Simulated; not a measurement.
# Si2H3S2: results and run times by method

Si2H3S2 (SMILES [SiH3][Si](=S)[S-]) has 7 atoms, and is taken here with a charge of −1 and with spin multiplicity 3, which need not be its ground state. A run at the PBE0/def2-TZVPD level (205 basis functions) needed 51 s, on 2 threads of an Intel Xeon Platinum 8488C (Sapphire Rapids). Every run below took under a minute.

Neighbour distances: Si–S 2.03 Å, Si–Si 2.37 Å, Si–H 1.51 Å. Single point, computed with an electronic-structure code. Settings: def2-TZVPD (205 functions); unrestricted. PBE0 took 51 s on 2 threads of an Intel Xeon Platinum 8488C (Sapphire Rapids). Result: energy −1376.73539 hartree.

Another geometry was used too. Neighbour distances: Si–S 2.03 Å, Si–Si 2.29 Å, Si–H 1.47 Å. Single point, computed with an electronic-structure code. Settings: def2-SVPD (126 functions); unrestricted; no search from other starts. r²SCAN-D4 took 4.5 s on 2 threads of an Intel Xeon Platinum 8488C (Sapphire Rapids). Result: energy −1376.70137 hartree.

The highest filled level lies above zero in at least one run, where the extra charge is then held only by the finite basis.

The PBE0/def2-TZVPD run was launched with `dft run input.yaml --threads 2 --pin off --max-ram 4350MiB --events-out events.jsonl --progress --plain --runs-dir runs`.

Times are wall-clock times, each measured once on a shared host, where other jobs can slow it. The times of the program are those of a development build of December 2026. Unless noted, its times include a search for a lower state from other starts. Results belong to these settings; their convergence is not shown here.
